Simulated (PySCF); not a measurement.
C3H12B2N2 at 2 levels of theory: results, times and hardware

C3H12B2N2 (SMILES C=CC[BH-]1[NH2+][BH2-][NH2+]1) has 19 atoms, and is taken here as neutral and with spin multiplicity 1. A TDDFT calculation at the PBE0/def2-SVPD level (236 basis functions) took 42 s in PySCF, on 1 thread of an Arm Neoverse V2. Every run below took under a minute.

Neighbour distances include: C–C 1.32 to 1.49 Å, B–N 1.58 to 1.59 Å, B–C 1.64 Å, N–H 1.01 to 1.02 Å. TDDFT calculations with polarisability, computed with PySCF 2.14.0 (with in-house routines). Settings: def2-SVPD (236 functions); density fitting. Each run used 1 thread of an Arm Neoverse V2.

Method   Lowest singlet excitation (eV)  HOMO–LUMO gap (eV)  Wall time  Notes
PBE0     6.31                            7.13                42 s       6 singlets and 2 triplets
ωB97X-D  6.81                            10.71               45 s       6 singlets and 5 triplets; Tamm–Dancoff; continuum solvent, chloroform

No cost ratio is given, since the runs differ in settings.

Times are wall-clock times, each measured once on a shared host, where other jobs can slow it. The results hold for the settings shown, and need not be converged.
